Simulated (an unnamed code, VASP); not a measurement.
# How long does HSE06 take for GeSiO4?

The system is a crystal of composition GeSiO4. A run at the HSE06 level (6 atoms, 6×4×4 k mesh) needed 32 s in the unnamed code, on 4 threads of an Intel Xeon Platinum 8488C (Sapphire Rapids).

Starting cell: 6 atoms, space group Cmmm, edges of 2.790, 4.280 and 4.280 Å, angles of 90°, 8.52 Å³ per atom. Relaxations of cell and atoms, computed with VASP 6.6.1. Settings: an 8×6×6 k mesh; no spin polarisation.
- PBE (plane waves to 600 eV with PAW (Ge_d, O, Si)): relaxed volume 8.87 Å³/atom, gap 2.68 eV
- PBEsol (plane waves to 600 eV with PAW (Ge_d, O, Si)): relaxed volume 8.59 Å³/atom, gap 3.08 eV
- r²SCAN (plane waves to 660 eV with PAW (Ge_d, O, Si)): relaxed volume 8.52 Å³/atom, gap 4.02 eV

r²SCAN includes a first relaxation with PBE.

Another cell: 6 atoms, space group Cmmm, edges of 2.781, 4.311 and 4.311 Å, angles of 89.4°, 90° and 90°, 8.62 Å³ per atom. Single points with forces, stress and bands on a path, run with the unnamed code. Settings: plane waves to 420 eV with PAW; no spin polarisation.
- PBEsol (8×6×6 mesh): 2.7 s on 4 threads of an Arm Neoverse V1; gap 3.05 eV, pressure 0.0 GPa, largest force 0.001 eV/Å
- HSE06 (6×4×4 mesh): 32 s on 4 threads of an Intel Xeon Platinum 8488C (Sapphire Rapids); gap 5.11 eV, pressure −4.6 GPa, largest force 0.188 eV/Å

No cost ratio is given, since the runs differ in hardware and settings.

The HSE06 run was launched with `dft run input.yaml --threads 4 --pin off --max-ram 6144MiB --backend cpu --events-out ev --progress --plain --runs-dir out`.

Each time is the wall time of a single run on a host shared with other jobs, which makes it rough. The unnamed code was a development build of December 2026, and later builds may differ in speed. Gaps are read on the k mesh, which can miss the band edges. Results belong to these settings; their convergence is not shown here.
